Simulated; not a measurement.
C2H6Cl2Sn: results and run times by method

C2H6Cl2Sn has 11 atoms, and is taken here with a charge of +1 and with spin multiplicity 2. A run at the CCSD(T)/def2-TZVPP level (280 basis functions) needed 40 s, on one NVIDIA H100 GPU and 2 threads of an AMD EPYC 7R13 (Zen 3).

Neighbour distances: Sn–Cl 2.33 Å, Sn–C 2.12 Å, C–H 1.09 Å. Single points, computed with an electronic-structure code. Settings: unrestricted; core potential. Each run used one NVIDIA H100 GPU and 2 threads of an AMD EPYC 7R13 (Zen 3).

Method     Basis                       Energy (hartree)  Correlation energy (hartree)  Wall time  Notes
PBE-D4     def2-TZVPP (280 functions)  −1213.85086       –                             8.0 s
r²SCAN-D4  def2-TZVPP (280 functions)  −1214.30582       –                             13 s
B3LYP-D4   def2-TZVPP (280 functions)  −1214.44809       –                             13 s
PBE0-D4    def2-TZVPP (280 functions)  −1213.93427       –                             18 s
ωB97M-V    def2-TZVPP (280 functions)  −1214.16508       –                             22 s
B2PLYP     def2-TZVPP (280 functions)  −1213.77162       –                             15 s       16 frozen orbitals
MP2        def2-QZVPP (516 functions)  −1212.71788       −1.30142                      35 s       16 frozen orbitals
CCSD(T)    def2-TZVPP (280 functions)  −1212.51582       −1.13185                      40 s       16 frozen orbitals

No ratio to PBE-D4/def2-TZVPP is drawn for the higher levels, because of different settings or searches for a lower state. A busy host probably lengthened several of these runs.

The CCSD(T)/def2-TZVPP run was launched with:
    dft run in.yaml --threads 2 --pin off --events-out ev --progress --plain --max-ram 32768MiB --backend cuda --devices 0, --max-vram 18GiB

Times are wall-clock times, each measured once on a shared host, where other jobs can slow it. Other jobs may have used the GPU too. The times of the program are those of a development build of December 2026. Unless noted, its times include a search for a lower state from other starts. Results belong to these settings; their convergence is not shown here.
